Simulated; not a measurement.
KScO2: results and run times by method

The system is a crystal of composition KScO2. A run at the HSE06 level (4 atoms, 6×6×4 k mesh) took 79 s, on 4 threads of an Arm Neoverse N1. Every run below took under five minutes.

Cell: 4 atoms, space group Cmmm, edges of 3.432, 3.432 and 4.602 Å, angles of 90°, 90° and 91.1°, 13.55 Å³ per atom. Single points with forces, stress and bands on a path, run with an electronic-structure code. Settings: no spin polarisation. Each run used 4 threads of an Arm Neoverse N1.

Method  Basis        k mesh  Gap (eV)  Pressure (GPa)  Wall time  Notes
PBE     PAW, 420 eV  8×8×6   0.39      2.8             2.9 s
r²SCAN  PAW, 500 eV  8×8×6   0.69      0.1             11 s       also fields on a grid
HSE06   PAW, 420 eV  6×6×4   1.70      −0.6            79 s

No ratio to PBE is drawn for r²SCAN or HSE06, since the runs differ in settings.

The HSE06 run was launched with:
    dft run input.yaml --threads 4 --pin off --max-ram 3686MiB --backend cpu --events-out ev --progress --plain --runs-dir out

Times are wall-clock times, each measured once on a shared host, where other jobs can slow it. The program was a development build of December 2026, and later builds may differ in speed. Gaps are read on the k mesh, which can miss the band edges. Results belong to these settings; their convergence is not shown here.
